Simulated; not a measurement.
# How long does HSE06 take for Ga63SnO96?

The system is a supercell of composition Ga63SnO96. A run at the HSE06 level (160 atoms, 1×1×1 shifted k mesh) finished in 6.0 min, on one NVIDIA GB300 GPU and 8 threads of an Arm Neoverse V2. Every run below took under ten minutes.

Cell: 160 atoms, edges of 12.277, 12.189 and 11.621 Å, angles of 90°, 103.7° and 90°, 10.56 Å³ per atom. Single point with forces, populations and analysis of states, run with an electronic-structure code. Settings: plane waves to 420 eV with PAW; a 1×1×1 shifted k mesh; spin-polarised; symmetry off. HSE06 took 6.0 min on one NVIDIA GB300 GPU and 8 threads of an Arm Neoverse V2. Result: gap 0.40 eV, largest force 0.311 eV/Å, net moment 1.00 μB.

At one k point in this cell, the results of HSE06 may be off.

Starting cell: 160 atoms, edges of 12.277, 12.189 and 11.621 Å, angles of 90°, 103.7° and 90°, 10.56 Å³ per atom. Its atoms' positions may differ from those above. Relaxation of the atoms, computed with an electronic-structure code. Further output: populations. Settings: plane waves to 420 eV with PAW; a 1×1×1 shifted k mesh; spin-polarised; symmetry off. PBEsol took 30 s on one NVIDIA GB300 GPU and 8 threads of an Arm Neoverse V2. Result: gap 0.05 eV, net moment 0.86 μB.

The HSE06 run was launched with `dft run in.yaml --threads 8 --pin off --max-ram 118750MiB --runs-dir r --events-out ev --progress --plain --backend cuda --devices 0,`.

Times are wall-clock times, each measured once on a shared host, where other jobs can slow it. Other jobs may have used the GPU too. The times of the program are those of a development build of December 2026. With spin, its times can include a search for a lower state. Gaps lie between the cell's highest filled and lowest empty level on the k mesh. Some runs may not have reached the lowest state. Results belong to these settings; their convergence is not shown here.
